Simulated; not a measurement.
C3H9BOS: results and run times by method

C3H9BOS (SMILES CC(C)OBS) has 15 atoms, and is taken here as neutral and with spin multiplicity 1. A run at the CCSD(T)/def2-TZVPP level (323 basis functions) took 47 s, on one NVIDIA H100 GPU and 2 threads of an AMD EPYC 7R13 (Zen 3). Every run below took under a minute.

Neighbour distances include: B–S 1.80 Å, C–O 1.43 Å, B–O 1.34 Å, C–C 1.51 Å. Single points, run with an electronic-structure code. Each run used one NVIDIA H100 GPU and 2 threads of an AMD EPYC 7R13 (Zen 3).

Method     Basis                       Energy (hartree)  Correlation energy (hartree)  HOMO–LUMO gap (eV)  Dipole (D)  Wall time  Notes
PBE-D4     def2-TZVPP (323 functions)  −617.72076        –                             5.36                2.30        19 s       also forces
r²SCAN-D4  def2-TZVPP (323 functions)  −618.02291        –                             5.96                2.38        19 s       also forces
B3LYP-D4   def2-TZVPP (323 functions)  −618.22607        –                             7.06                2.32        24 s       also forces
PBE0-D4    def2-TZVPP (323 functions)  −617.78216        –                             7.53                –           25 s
ωB97X-V    def2-TZVPP (323 functions)  −618.05427        –                             11.99               –           33 s
B2PLYP     def2-TZVPP (323 functions)  −617.85988        –                             –                   –           50 s       10 frozen orbitals
MP2        def2-QZVPP (625 functions)  −617.23439        −1.11181                      –                   –           31 s       10 frozen orbitals
CCSD(T)    def2-TZVPP (323 functions)  −617.24459        −1.14359                      –                   –           47 s       10 frozen orbitals

No ratio to PBE-D4/def2-TZVPP is drawn for the higher levels, because of different settings or a GPU on a shared host. A busy host probably lengthened these runs.

The CCSD(T)/def2-TZVPP run was launched with:
    dft run in.yaml --threads 2 --pin off --events-out ev --progress --plain --max-ram 32768MiB --backend cuda --devices 0, --max-vram 18GiB

Times are wall-clock times, each measured once on a shared host, where other jobs can slow it. Other jobs may have used the GPU too. The program was a development build of December 2026, and later builds may differ in speed. Unless noted, its times include a search for a lower state from other starts. The results hold for the settings shown, and need not be converged.
